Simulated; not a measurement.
# The cost of calculations on CuCd15Si16P32

The system is a supercell of composition CuCd15Si16P32 with a charge of +1 per cell. A run at the HSE06 level (64 atoms, 1×1×1 shifted k mesh) needed 36 s, on one NVIDIA GB300 GPU and 8 threads of an Arm Neoverse V2. Every run below took under a minute.

Cell: 64 atoms, edges of 11.289, 11.289 and 10.501 Å, angles of 90°, 20.91 Å³ per atom. Single point with forces, populations and analysis of states, computed with an electronic-structure code. Settings: plane waves to 420 eV with PAW; a 1×1×1 shifted k mesh; no spin polarisation; symmetry off. HSE06 took 36 s on one NVIDIA GB300 GPU and 8 threads of an Arm Neoverse V2. Result: largest force 0.488 eV/Å.

At one k point in this cell, the results of HSE06 may be off.

Starting cell: 64 atoms, edges of 11.289, 11.289 and 10.501 Å, angles of 90°, 20.91 Å³ per atom. Its atoms' positions may differ from those above. Relaxation of the atoms, computed with an electronic-structure code. Further output: populations. Settings: plane waves to 420 eV with PAW; a 1×1×1 shifted k mesh; no spin polarisation; symmetry off. PBEsol took 7.3 s on one NVIDIA GB300 GPU and 8 threads of an Arm Neoverse V2. Result: gap 0.15 eV.

The HSE06 run was launched with `dft run in.yaml --threads 8 --pin off --max-ram 118750MiB --runs-dir r --events-out ev --progress --plain --backend cuda --devices 0,`.

Times are wall-clock times, each measured once on a shared host, where other jobs can slow it. Other jobs may have used the GPU too. The times of the program are those of a development build of December 2026. Gaps lie between the cell's highest filled and lowest empty level on the k mesh. Results belong to these settings; their convergence is not shown here.
